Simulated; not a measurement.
# C6H9NS at 3 levels of theory: results, times and hardware

C6H9NS (SMILES CCSc1cc[nH]c1) has 17 atoms, and is taken here as neutral and with spin multiplicity 1. A run at the CCSD(T)/def2-SVP level (161 basis functions) needed 64 s, on 4 threads of an Arm Neoverse V1. Every run below took under five minutes.

Neighbour distances include: C–S 1.76 to 1.84 Å, C–N 1.37 Å, C–C 1.38 to 1.52 Å, N–H 1.01 Å. Single points, run with an electronic-structure code. Hardware for each run: 4 threads of an Arm Neoverse V1.
- MP2 (def2-TZVPP, 385 functions; 12 frozen orbitals): 15 s; energy −685.89706 hartree, correlation energy −1.37177 hartree
- CCSD(T) (def2-SVP, 161 functions; 12 frozen orbitals): 64 s; energy −685.29401 hartree, correlation energy −1.22270 hartree

No ratio is drawn from the two times, since the runs differ in settings.

Another geometry was used too. Neighbour distances include: C–S 1.76 to 1.83 Å, C–N 1.36 Å, C–C 1.37 to 1.52 Å, N–H 1.01 Å. Single point, run with an electronic-structure code. Settings: def2-SVP (161 functions); no search from other starts. r²SCAN-D4 took 2.5 s on 4 threads of an Arm Neoverse V1. Result: energy −686.45799 hartree.

The CCSD(T)/def2-SVP run was launched with `dft run input.yaml --threads 4 --pin off --max-ram 7830MiB --events-out events.jsonl --progress --plain --runs-dir runs`.

Each time is the wall time of a single run on a host shared with other jobs, which makes it rough. The program was a development build of December 2026, and later builds may differ in speed. Unless noted, its times include a search for a lower state from other starts. Results belong to these settings; their convergence is not shown here.
